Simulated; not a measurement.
# The cost of calculations on C2H7AlFN

C2H7AlFN has 12 atoms, and is taken here as neutral and with spin multiplicity 1. A run at the CCSD(T)/def2-TZVPP level (264 basis functions) needed 3.3 min, on 4 threads of an Arm Neoverse V1. Every run below took under five minutes.

Neighbour distances include: Al–F 1.68 Å, Al–C 2.08 Å, C–N 1.29 Å, C–C 1.47 Å. Single points, computed with an electronic-structure code. Hardware for each run: 4 threads of an Arm Neoverse V1.

| Method | Basis | Energy (hartree) | Correlation energy (hartree) | HOMO–LUMO gap (eV) | Dipole (D) | Wall time | Notes |
| --- | --- | --- | --- | --- | --- | --- | --- |
| PBE-D4 | def2-TZVPP (264 functions) | −477.19540 | – | 2.96 | 7.40 | 2.7 s | also forces |
| r²SCAN-D4 | def2-TZVPP (264 functions) | −477.45633 | – | 3.50 | 7.53 | 5.0 s | also forces |
| B3LYP-D4 | def2-TZVPP (264 functions) | −477.65072 | – | 4.93 | 7.54 | 4.7 s | also forces |
| PBE0-D4 | def2-TZVPP (264 functions) | −477.23428 | – | 5.34 | – | 3.0 s |  |
| ωB97X-V | def2-TZVPP (264 functions) | −477.49059 | – | 10.15 | – | 8.5 s |  |
| B2PLYP | def2-TZVPP (264 functions) | −477.31594 | – | – | – | 6.0 s | 9 frozen orbitals |
| MP2 | def2-QZVPP (508 functions) | −476.74703 | −0.94669 | – | – | 25 s | 9 frozen orbitals |
| CCSD(T) | def2-TZVPP (264 functions) | −476.73664 | −0.95514 | – | – | 3.3 min | 9 frozen orbitals |

On like hardware and at like settings, r²SCAN-D4/def2-TZVPP took about 1.8 times as long as PBE-D4/def2-TZVPP, and B3LYP-D4/def2-TZVPP about 1.7 times. No ratio to PBE-D4/def2-TZVPP is drawn for the other higher levels, since the runs differ in settings.

The CCSD(T)/def2-TZVPP run was launched with `dft run in.yaml --threads 4 --pin off --events-out ev --progress --plain --max-ram 10444MiB`.

Each time is the wall time of a single run on a shared host, where other jobs can slow it. The times of the program are those of a development build of December 2026. Unless noted, its times include a search for a lower state from other starts. The results hold for the settings shown, and need not be converged.
